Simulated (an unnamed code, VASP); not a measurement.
# Ba2GeS4: results and run times by method

The system is a crystal of composition Ba2GeS4. A relaxation of cell and atoms at the r²SCAN+rVV10 level (7 atoms, 4×4×4 k mesh) took 91 min in VASP, with 1 MPI rank on an AMD EPYC (Zen 5).

Starting cell: 7 atoms, space group I-42m, edges of 6.378 Å, angles of 110.3°, 110.3° and 107.7°, 28.51 Å³ per atom. Relaxation of cell and atoms, run with VASP 6.6.1. Settings: plane waves to 550 eV with PAW (Ba_sv, Ge_d, S); a 4×4×4 k mesh; no spin polarisation. r²SCAN+rVV10 took 91 min with 1 MPI rank on an AMD EPYC (Zen 5). Result: relaxed volume 29.43 Å³/atom, gap 2.63 eV.

The time of r²SCAN+rVV10 includes a first relaxation with PBE, which took 17 min.

Starting cell: 7 atoms, space group I-42m, edges of 7.355 Å, angles of 132.9°, 132.9° and 68.8°, 29.94 Å³ per atom. Relaxation of cell and atoms, run with the unnamed code. Further output: fields on a grid. Settings: plane waves to 420 eV with PAW; a 6×6×6 k mesh; no spin polarisation; PBEsol. Result: relaxed volume 37.27 Å³/atom, gap 2.20 eV.

Each step of the r²SCAN+rVV10 run was launched with `mpirun -np 1 vasp_std > vasp.out`.

Each time is the wall time of a single run on a host shared with other jobs, which makes it rough. Gaps are read on the k mesh, which can miss the band edges. Results belong to these settings; their convergence is not shown here.
